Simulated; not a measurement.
# What HF and r²SCAN cost for GeSiHCl

GeSiHCl (SMILES [Si]=[GeH][Cl]) has 4 atoms, and is taken here as neutral and with spin multiplicity 3, which need not be its ground state. A run at the r²SCAN-D4/def2-SVP level (73 basis functions) needed 4.5 s, on 1 thread of an Intel Xeon Platinum 8259CL (Cascade Lake).

Neighbour distances: Ge–Cl 2.20 Å, Ge–Si 2.45 Å, Ge–H 1.71 Å. Single points, run with an electronic-structure code. Settings: unrestricted. Each run used 1 thread of an Intel Xeon Platinum 8259CL (Cascade Lake).
- r²SCAN-D4 (def2-SVP, 73 functions; no search from other starts): 4.5 s; energy −2826.67501 hartree
- HF (STO-3G, 37 functions): 1.4 s; energy −2792.43130 hartree

No cost ratio is given, since the runs differ in settings.

The r²SCAN-D4/def2-SVP run was launched with `dft run input.yaml --threads 1 --pin off --max-ram 2610MiB --events-out events.jsonl --progress --plain --runs-dir runs`.

Times are wall-clock times, each measured once on a host shared with other jobs, which makes it rough. The times of the program are those of a development build of December 2026. Unless noted, its times include a search for a lower state from other starts. The results hold for the settings shown, and need not be converged.
